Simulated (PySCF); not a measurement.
# C6H14O at 3 levels of theory: results, times and hardware

C6H14O (SMILES COCC(C)(C)C) has 21 atoms, and is taken here as neutral and with spin multiplicity 1. An NMR calculation at the PBE0/pcSseg-1 level (189 basis functions) finished in 31 s in PySCF, on 1 thread of an Arm Neoverse V1.

Neighbour distances: C–O 1.40 to 1.41 Å, C–C 1.53 to 1.54 Å, C–H 1.09 to 1.10 Å. NMR calculations, run with PySCF 2.14.0 (with in-house routines). Settings: density fitting. Hardware for each run: 1 thread of an Arm Neoverse V1.
- BP86 (pcSseg-1, 189 functions): 69 s; mean C shielding 135.7 ppm, mean H shielding 29.83 ppm, HOMO–LUMO gap 6.45 eV
- PBE0 (pcSseg-1, 189 functions; also field gradients): 31 s; mean C shielding 142.2 ppm, mean H shielding 29.91 ppm, HOMO–LUMO gap 8.72 eV
- ωB97X (STO-3G, 49 functions): 7.2 s; mean C shielding 200.7 ppm, mean H shielding 31.97 ppm, HOMO–LUMO gap 17.69 eV

No ratio to BP86/pcSseg-1 is drawn for PBE0/pcSseg-1 or ωB97X/STO-3G, since the runs differ in settings.

Each time is the wall time of a single run on a host shared with other jobs, which makes it rough. Results belong to these settings; their convergence is not shown here.
